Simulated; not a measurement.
# C2H6SeSi: results and run times by method

C2H6SeSi has 10 atoms, and is taken here with a charge of −1 and with spin multiplicity 2. A run at the PBE-QIDH/cc-pVDZ level (103 basis functions) needed 8.0 s, on 4 threads of an Arm Neoverse V1.

Neighbour distances include: Si–Se 2.28 Å, Si–C 1.85 Å, C–C 1.33 Å, Se–H 1.47 Å. Single point with forces, run with an electronic-structure code. Settings: ANO-RCC-VTZP (221 functions); unrestricted; no search from other starts. PBE took 7.0 s on 4 threads of an Arm Neoverse V1. Result: energy −2799.29194 hartree.

Another geometry was used too. Neighbour distances include: Si–Se 2.10 Å, Si–C 1.70 Å, C–C 1.22 Å, Se–H 1.35 Å. The geometry need not be a minimum. Single point with forces, computed with an electronic-structure code. Settings: cc-pVDZ (103 functions); unrestricted; density fitting. PBE-QIDH (16 frozen orbitals) took 8.0 s on 4 threads of an Arm Neoverse V1. Result: energy −2769.67527 hartree.

The PBE-QIDH/cc-pVDZ run was launched with `dft run in.yaml --threads 4 --pin off --events-out ev --progress --plain --max-ram 10444MiB`.

Each time is the wall time of a single run on a host shared with other jobs, which makes it rough. The program was a development build of December 2026, and later builds may differ in speed. Unless noted, its times include a search for a lower state from other starts. The results hold for the settings shown, and need not be converged.
